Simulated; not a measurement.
# What PBE and CCSD(T) cost for CH7BFNSi

CH7BFNSi has 12 atoms, and is taken here as neutral and with spin multiplicity 1. A run at the CCSD(T)/def2-TZVPP level (264 basis functions) took 57 s, on 8 threads of an Intel Xeon Platinum 8259CL (Cascade Lake).

Neighbour distances include: B–Si 2.03 Å, B–F 1.35 Å, C–N 1.45 Å, B–N 1.39 Å. The geometry need not be a minimum. Single points, run with an electronic-structure code. Hardware for each run: 8 threads of an Intel Xeon Platinum 8259CL (Cascade Lake).

| Method | Basis | Energy (hartree) | Correlation energy (hartree) | HOMO–LUMO gap (eV) | Wall time | Notes |
| --- | --- | --- | --- | --- | --- | --- |
| LDA | def2-TZVPP (264 functions) | −508.51102 | – | – | 0.90 s |  |
| PBE-D4 | def2-TZVPP (264 functions) | −511.03288 | – | – | 1.2 s |  |
| B97M-V | def2-TZVPP (264 functions) | −511.33482 | – | – | 4.3 s |  |
| r²SCAN-D4 | def2-TZVPP (264 functions) | −511.30144 | – | – | 2.1 s |  |
| HF | STO-3G (36 functions) | −503.33378 | – | – | 0.15 s |  |
| B3LYP-D4 | def2-TZVPP (264 functions) | −511.49065 | – | – | 1.8 s |  |
| PBE0-D4 | def2-TZVPP (264 functions) | −511.08020 | – | 7.85 | 1.6 s |  |
| ωB97M-V | def2-TZVPP (264 functions) | −511.33099 | – | – | 4.2 s |  |
| B2PLYP | def2-TZVPP (264 functions) | −511.15975 | – | – | 3.4 s | 9 frozen orbitals |
| MP2 | def2-QZVPP (508 functions) | −510.58663 | −0.92521 | – | 13 s | 9 frozen orbitals |
| RPA@PBE | def2-TZVPP (264 functions) | −511.01651 | −1.43530 | – | 2.9 s | 9 frozen orbitals |
| CCSD(T) | def2-TZVPP (264 functions) | −510.58180 | −0.93951 | – | 57 s | 9 frozen orbitals |

On like hardware and at like settings, B2PLYP/def2-TZVPP took about 2.7 times as long as PBE-D4/def2-TZVPP, RPA@PBE/def2-TZVPP about 2.3 times and CCSD(T)/def2-TZVPP about 46 times. No ratio to PBE-D4/def2-TZVPP is drawn for MP2/def2-QZVPP, since the runs differ in settings.

The CCSD(T)/def2-TZVPP run was launched with `dft run in.yaml --threads 8 --pin off --events-out ev --progress --plain --max-ram 19148MiB`.

Times are wall-clock times, each measured once on a host shared with other jobs, which makes it rough. The times of the program are those of a development build of December 2026. Unless noted, its times include a search for a lower state from other starts. The results hold for the settings shown, and need not be converged.
